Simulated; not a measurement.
# Timings for TaNi16Si14: LDA, r²SCAN and more

The system is a supercell of composition TaNi16Si14. A run at the r²SCAN level (31 atoms, 3×2×3 k mesh) took 64 s, on 8 threads of an Arm Neoverse V2. Every run below took under five minutes.

Cell: 31 atoms, edges of 8.324 Å, angles of 103.8°, 131.8° and 95.5°, 12.61 Å³ per atom. Single points with forces, run with an electronic-structure code. Settings: a 3×2×3 k mesh; no spin polarisation. Each run used 8 threads of an Arm Neoverse V2.

| Method | Basis | Gap (eV) | Largest force (eV/Å) | Wall time |
| --- | --- | --- | --- | --- |
| LDA | PAW (an earlier set), 420 eV | none | 0.261 | 23 s |
| PBEsol | PAW (an earlier set), 420 eV | none | 0.101 | 23 s |
| r²SCAN | PAW (an earlier set), 500 eV | none | 0.224 | 64 s |

No ratio to LDA is drawn for r²SCAN, since the runs differ in settings.

The r²SCAN run was launched with `dft run input.yaml --threads 8 --pin off --max-ram 19783MiB --backend cpu --events-out ev --progress --plain --runs-dir out`.

Each time is the wall time of a single run on a shared host, where other jobs can slow it. The times of the program are those of a development build of December 2026. Results belong to these settings; their convergence is not shown here.
